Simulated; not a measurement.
# What PBE and CCSD(T) cost for MgS

MgS has 2 atoms, and is taken here with a charge of +1 and with spin multiplicity 2. A run at the CCSD(T)/def2-QZVPP level (133 basis functions) took 28 s, on 4 threads of an Arm Neoverse V1. Every run below took under a minute.

Neighbour distances: Mg–S 2.34 Å. Single points, computed with an electronic-structure code.

| Method | Basis | Energy (hartree) | Correlation energy (hartree) | Wall time | Hardware | Notes |
| --- | --- | --- | --- | --- | --- | --- |
| PBE | 6-31G (26 functions) | −597.61731 | – | 2.8 s | 1 thread, Arm Neoverse V2 | unrestricted |
| r²SCAN | 6-31G (26 functions) | −597.85836 | – | 7.5 s | 1 thread, Arm Neoverse V2 | unrestricted |
| HF | 6-31G (26 functions) | −596.82880 | – | 0.51 s | 1 thread, Arm Neoverse V2 | unrestricted |
| B3LYP | 6-31G (26 functions) | −597.94926 | – | 1.1 s | 1 thread, Arm Neoverse V2 | unrestricted |
| HSE06 | 6-31G (26 functions) | −597.65512 | – | 3.1 s | 1 thread, Arm Neoverse V2 | unrestricted |
| PBE0 | 6-31G (26 functions) | −597.66729 | – | 1.2 s | 1 thread, Arm Neoverse V2 | unrestricted |
| B2PLYP | 6-31G (26 functions) | −597.64041 | – | 2.4 s | 1 thread, Arm Neoverse V2 | 10 frozen orbitals; unrestricted |
| MP2 | 6-31G (26 functions) | −598.11829 | −0.04395 | 1.3 s | 1 thread, Arm Neoverse V2 | 6 frozen orbitals; unrestricted; scalar-relativistic; also forces |
| RPA@PBE | 6-31G (26 functions) | −596.92195 | −0.10656 | 4.6 s | 1 thread, Arm Neoverse V2 | 10 frozen orbitals; unrestricted |
| FIC-NEVPT4(SD)(3,4) | 6-31G (26 functions) | −596.88672 | – | 0.93 s | 1 thread, Arm Neoverse V2 | frozen core; restricted open-shell |
| BCCD | 6-31G (26 functions) | −596.88557 | −0.05678 | 2.4 s | 1 thread, Arm Neoverse V2 | 6 frozen orbitals; unrestricted |
| CCSD(T) | 6-31G (26 functions) | −596.88537 | −0.05657 | 2.1 s | 1 thread, Arm Neoverse V2 | 10 frozen orbitals; unrestricted |
| CCSD(T) | def2-QZVPP (133 functions) | −597.11303 | −0.20044 | 28 s | 4 threads, Arm Neoverse V1 | 10 frozen orbitals; unrestricted |
| CCSDT(Q) | 6-31G (26 functions) | −596.88626 | −0.05745 | 4.6 s | 1 thread, Arm Neoverse V2 | 10 frozen orbitals; unrestricted |
| CCSDTQ | 6-31G (26 functions) | −596.88615 | −0.05734 | 17 s | 1 thread, Arm Neoverse V2 | 10 frozen orbitals; unrestricted |
| full CI | 6-31G (26 functions) | −596.88613 | – | 3.1 s | 1 thread, Arm Neoverse V2 | 10 frozen orbitals; restricted open-shell |

No ratio to PBE/6-31G is drawn for the higher levels, because of different hardware or settings or searches for a lower state. ⟨S²⟩ of the unrestricted determinant reaches 0.92, against 0.75 for a pure spin state. CCSDTQ/6-31G lies 0.78 millihartree below CCSD(T)/6-31G. The T1 diagnostic reaches 0.055, so coupled cluster is less dependable here than usual.

The CCSD(T)/def2-QZVPP run was launched with `dft run in.yaml --threads 4 --pin off --events-out ev --progress --plain --max-ram 9574MiB`.

Times are wall-clock times, each measured once on a shared host, where other jobs can slow it. The times of the program are those of a development build of December 2026. Unless noted, its times include a search for a lower state from other starts. The results hold for the settings shown, and need not be converged.
